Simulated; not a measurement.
# How long does PBE0 take for C4BrCoO4?

C4BrCoO4 has 10 atoms, and is taken here with a charge of +1 and with spin multiplicity 2. A run at the PBE0-D4/def2-TZVP level (341 basis functions) finished in 92 s, on 4 threads of an Arm Neoverse V2. Every run below took under five minutes.

Neighbour distances: Co–Br 2.40 Å, Co–C 1.76 to 1.82 Å, C–O 1.14 Å. Single points, run with an electronic-structure code. Settings: def2-TZVP (341 functions); unrestricted; no search from other starts. Hardware for each run: 4 threads of an Arm Neoverse V2.
- PBE-D4 (started from an earlier run): 34 s; energy −4409.19119 hartree
- r²SCAN-D4 (started from an earlier run): 81 s; energy −4410.00793 hartree
- PBE0-D4: 92 s; energy −4409.18874 hartree

No ratio to PBE-D4 is drawn for r²SCAN-D4 or PBE0-D4, because of different settings or a start from an earlier run.

The PBE0-D4 run was launched with `dft run in.yaml --threads 4 --pin off --events-out ev --progress --plain --max-ram 4787MiB`.

Each time is the wall time of a single run on a host shared with other jobs, which makes it rough. The program was a development build of December 2026, and later builds may differ in speed. The results hold for the settings shown, and need not be converged.
